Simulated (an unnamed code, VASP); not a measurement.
# What r²SCAN cost for SnO2

The system is a crystal of composition SnO2. A relaxation of cell and atoms at the r²SCAN+rVV10 level (6 atoms, 12×12×4 k mesh) took 4.5 min in the unnamed code, on 2 threads of an Intel Xeon at 2.5 GHz (Skylake/Cascade Lake).

Starting cell: 6 atoms, space group P6_3mc, edges of 3.200, 3.200 and 9.320 Å, angles of 90°, 90° and 120°, 13.77 Å³ per atom. Relaxation of cell and atoms, computed with the unnamed code. Settings: plane waves to 500 eV with PAW; a 12×12×4 k mesh; no spin polarisation. r²SCAN+rVV10 took 4.5 min on 2 threads of an Intel Xeon at 2.5 GHz (Skylake/Cascade Lake). Result: relaxed volume 12.75 Å³/atom, gap 2.37 eV.

The cell is the same as at the start above. Single point with forces and stress, run with VASP 6.6.1. Settings: plane waves to 600 eV with PAW (O, Sn_d); a 9×9×2 k mesh; no spin polarisation; PBEsol with 1 MPI rank on an Intel Xeon (Emerald Rapids). Result: gap 2.01 eV, pressure 0.5 GPa, largest force 0.050 eV/Å.

The r²SCAN+rVV10 run was launched with `dft run input.yaml --threads 2 --pin off --max-ram 2211MiB --backend cpu --events-out ev --progress --plain --runs-dir out`.

Times are wall-clock times, each measured once on a shared host, where other jobs can slow it. The times of the unnamed code are those of a development build of December 2026. Gaps are read on the k mesh, which can miss the band edges. The results hold for the settings shown, and need not be converged.
